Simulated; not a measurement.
Ca2Ga2GeO7 at 2 levels of theory: results, times and hardware

The system is a periodic cell of composition Ca2Ga2GeO7. A run at the r²SCAN level (24 atoms, 4×3×3 k mesh) finished in 3.8 min, on 1 thread of an Arm Neoverse V1. Every run below took under five minutes.

Cell: 24 atoms, space group P2_1, edges of 5.258, 7.980 and 7.995 Å, angles of 90°, 13.98 Å³ per atom. Single points with forces, stress, populations and field gradients, computed with an electronic-structure code. Settings: a 4×3×3 k mesh; no spin polarisation. Each run used 1 thread of an Arm Neoverse V1.

Method  Basis        Gap (eV)  Pressure (GPa)  Largest force (eV/Å)  Wall time  Notes
PBE     PAW, 420 eV  3.07      0.2             0.159                 2.0 min
r²SCAN  PAW, 500 eV  3.60      −4.8            0.465                 3.8 min    also fields on a grid

No cost ratio is given, since the runs differ in settings.

The r²SCAN run was launched with:
    dft run input.yaml --threads 1 --pin off --max-ram 2560MiB --backend cpu --events-out ev --progress --plain --runs-dir out

Times are wall-clock times, each measured once on a shared host, where other jobs can slow it. The program was a development build of December 2026, and later builds may differ in speed. Gaps are read on the k mesh, which can miss the band edges. The results hold for the settings shown, and need not be converged.
